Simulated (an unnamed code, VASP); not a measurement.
# Timings for Sr4ZrTi3O12: HSE06

The system is a periodic cell of composition Sr4ZrTi3O12. A run at the HSE06 level (40 atoms, 1×1×1 k mesh) finished in 4.0 min in VASP, on one NVIDIA H100 GPU and 1 MPI rank on an AMD EPYC 7R13 (Zen 3).

Cell: 40 atoms, space group Cc, edges of 7.894 Å, angles of 90°, 12.30 Å³ per atom. Single point with forces and stress, run with VASP 6.6.1. Settings: plane waves to 520 eV with PAW (O, Sr_sv, Ti_sv, Zr_sv); a 1×1×1 k mesh; no spin polarisation. HSE06 (PRECFOCK = Fast) took 4.0 min on one NVIDIA H100 GPU and 1 MPI rank on an AMD EPYC 7R13 (Zen 3). Result: gap 3.73 eV, pressure 2.4 GPa, largest force 1.858 eV/Å.

The forces show that the atoms are well away from equilibrium. The time of HSE06 includes a first step with PBE, which took 52 s. A busy host probably lengthened the run of HSE06.

Starting cell: 40 atoms, edges of 7.873 Å, angles of 90°, 12.20 Å³ per atom. Relaxation of the atoms and part of the cell, computed with the unnamed code. Further output: populations. Settings: plane waves to 420 eV with PAW; a 1×1×1 shifted k mesh; no spin polarisation; symmetry off; PBEsol. Result: relaxed volume 12.30 Å³/atom, gap 3.02 eV.

Each step of the HSE06 run was launched with `mpirun -np 1 vasp_gam > vasp.out`.

Each time is the wall time of a single run on a shared host, where other jobs can slow it. Other jobs may have used the GPU too. The unnamed code was a development build of December 2026. Gaps are read on the k mesh, which can miss the band edges. The 1×1×1 mesh is coarse, and a denser one would cost more. Results belong to these settings; their convergence is not shown here.
